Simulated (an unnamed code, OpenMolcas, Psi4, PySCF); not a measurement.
What PBE and MP2 cost for CH4N2S

CH4N2S has 8 atoms, and is taken here with a charge of +1 and with spin multiplicity 2. A run at the MP2/def2-QZVPP level (353 basis functions) finished in 3.3 min in the unnamed code, on 4 threads of an Intel Xeon at 2.5 GHz (Skylake/Cascade Lake).

Neighbour distances: C–S 1.72 Å, C–N 1.32 Å, N–H 1.01 Å. Single points, computed with the unnamed code. Settings: unrestricted. Each one ran with 4 threads of an Intel Xeon at 2.5 GHz (Skylake/Cascade Lake).

Method     Basis                       Energy (hartree)  Correlation energy (hartree)  Wall time  Notes
LDA        def2-TZVPP                  −545.37729        –                             17 s
PBE-D4     def2-TZVPP                  −547.66322        –                             14 s
r²SCAN-D4  def2-TZVPP                  −547.89815        –                             29 s
B3LYP-D4   def2-TZVPP                  −548.03229        –                             34 s
PBE0-D4    def2-SVP (80 functions)     −547.39343        –                             11 s
ωB97M-V    def2-TZVPP                  −547.92470        –                             74 s
B2PLYP     def2-TZVPP                  −547.75782        –                             42 s       8 frozen orbitals
MP2        def2-QZVPP (353 functions)  −547.23355        −0.75143                      3.3 min    8 frozen orbitals
CCSD(T)    def2-TZVPP                  −547.23069        −0.76625                      4.0 min    8 frozen orbitals

No ratio to PBE-D4/def2-TZVPP is drawn for the higher levels, because of different settings or searches for a lower state.

Another geometry was used too. Neighbour distances: C–S 1.66 Å, C–N 1.35 Å, N–H 1.00 to 1.01 Å. Single points, computed with PySCF 2.14.0. Settings: def2-SVPD (119 functions); unrestricted.

Method  Energy (hartree)  Notes
PBE     −547.35776
r²SCAN  −547.59246
B3LYP   −547.71980
B2PLYP  −547.41841        8 frozen orbitals

The geometry is the same as just above. Single points, run with OpenMolcas 26.06. Settings: def2-SVPD (119 functions); unrestricted. Each run used 1 thread of an Arm Neoverse V1.

Method  Energy (hartree)
PBE     −547.35776
r²SCAN  −547.59244
HF      −546.15389
B3LYP   −547.71980

The geometry is the same as just above. Single points, run with Psi4 1.11. Settings: def2-SVPD (119 functions); unrestricted.

Method   Energy (hartree)  Correlation energy (hartree)  Notes
SVWN5    −545.08710        –                             also forces
HF       −546.15389        –                             also forces
ωB97M-V  −547.62038        –
B2PLYP   −547.41839        –                             8 frozen orbitals; density fitting for correlation
MP2      −546.74274        −0.58885                      8 frozen orbitals

No ratio to SVWN5 is drawn for ωB97M-V, B2PLYP or MP2, since the runs differ in hardware or settings.

The MP2/def2-QZVPP run was launched with:
    dft run input.yaml --threads 4 --pin off --max-ram 10240MiB --backend cpu --events-out ev --progress --plain --runs-dir out

Times are wall-clock times, each measured once on a shared host, where other jobs can slow it. The times of the unnamed code are those of a development build of December 2026. Unless noted, its times include a search for a lower state from other starts. Results belong to these settings; their convergence is not shown here.
